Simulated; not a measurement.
# CH10AlNO5S: results and run times by method

CH10AlNO5S has 19 atoms, and is taken here with a charge of +2 and with spin multiplicity 1. A run at the RPA@PBE/def2-TZVP level (351 basis functions) needed 16 s, on 4 threads of an Arm Neoverse V2, building on an earlier run. Every run below took under a minute.

Neighbour distances include: Al–S 2.34 Å, C–S 1.69 Å, Al–O 1.94 to 1.99 Å, C–N 1.18 Å. Single points, run with an electronic-structure code. Settings: no search from other starts. Each run used 4 threads of an Arm Neoverse V2.

| Method | Basis | Energy (hartree) | Correlation energy (hartree) | HOMO–LUMO gap (eV) | Wall time | Notes |
| --- | --- | --- | --- | --- | --- | --- |
| LDA | def2-TZVP (351 functions) | −1109.48585 | – | 4.07 | 2.8 s | started from an earlier run |
| PBE-D4 | def2-TZVP (351 functions) | −1114.61337 | – | 4.04 | 5.5 s | started from an earlier run; also forces |
| r²SCAN-D4 | def2-TZVP (351 functions) | −1115.14250 | – | 4.83 | 9.0 s | started from an earlier run |
| HF | STO-3G (63 functions) | −1098.13456 | – | 13.83 | 0.30 s |  |
| CAM-B3LYP-D4 | def2-TZVP (351 functions) | −1115.28338 | – | 8.28 | 10 s | started from an earlier run |
| PBE0-D4 | def2-TZVP (351 functions) | −1114.66670 | – | 6.16 | 11 s | started from an earlier run |
| ωB97X-V | def2-TZVP (351 functions) | −1115.15997 | – | 10.44 | 19 s | started from an earlier run |
| MP2 | def2-TZVP (351 functions) | −1113.57172 | −1.83772 | – | 10 s | 17 frozen orbitals; started from an earlier run |
| RPA@PBE | def2-TZVP (351 functions) | −1114.45308 | −2.82191 | – | 16 s | 17 frozen orbitals; started from an earlier run |

No ratio to PBE-D4/def2-TZVP is drawn for the higher levels, since the runs differ in settings.

The RPA@PBE/def2-TZVP run was launched with `dft run in.yaml --threads 4 --pin off --events-out ev --progress --plain --max-ram 8704MiB`.

Times are wall-clock times, each measured once on a shared host, where other jobs can slow it. The program was a development build of December 2026, and later builds may differ in speed. Results belong to these settings; their convergence is not shown here.
